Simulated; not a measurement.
# Timings for CHAlClSi: HF and r²SCAN

CHAlClSi (SMILES [Cl][AlH-]1[C]=[Si+]1) has 5 atoms, and is taken here as neutral and with spin multiplicity 2. A run at the r²SCAN-D4/def2-SVP level (73 basis functions) finished in 13 s, on 1 thread of an Arm Neoverse N1. Every run below took under a minute.

Neighbour distances include: Al–Cl 2.05 Å, Al–Si 2.70 Å, Si–C 1.74 Å, Al–C 1.95 Å. Single points, computed with an electronic-structure code. Settings: unrestricted. Each run used 1 thread of an Arm Neoverse N1.

| Method | Basis | Energy (hartree) | Wall time | Notes |
| --- | --- | --- | --- | --- |
| r²SCAN-D4 | def2-SVP (73 functions) | −1030.30604 | 13 s | no search from other starts |
| HF | STO-3G (33 functions) | −1017.11536 | 2.1 s |  |

No ratio is drawn from the two times, since the runs differ in settings. ⟨S²⟩ of the unrestricted determinant reaches 1.45, against 0.75 for a pure spin state.

The r²SCAN-D4/def2-SVP run was launched with `dft run input.yaml --threads 1 --pin off --max-ram 2610MiB --events-out events.jsonl --progress --plain --runs-dir runs`.

Times are wall-clock times, each measured once on a shared host, where other jobs can slow it. The times of the program are those of a development build of December 2026. Unless noted, its times include a search for a lower state from other starts. The results hold for the settings shown, and need not be converged.
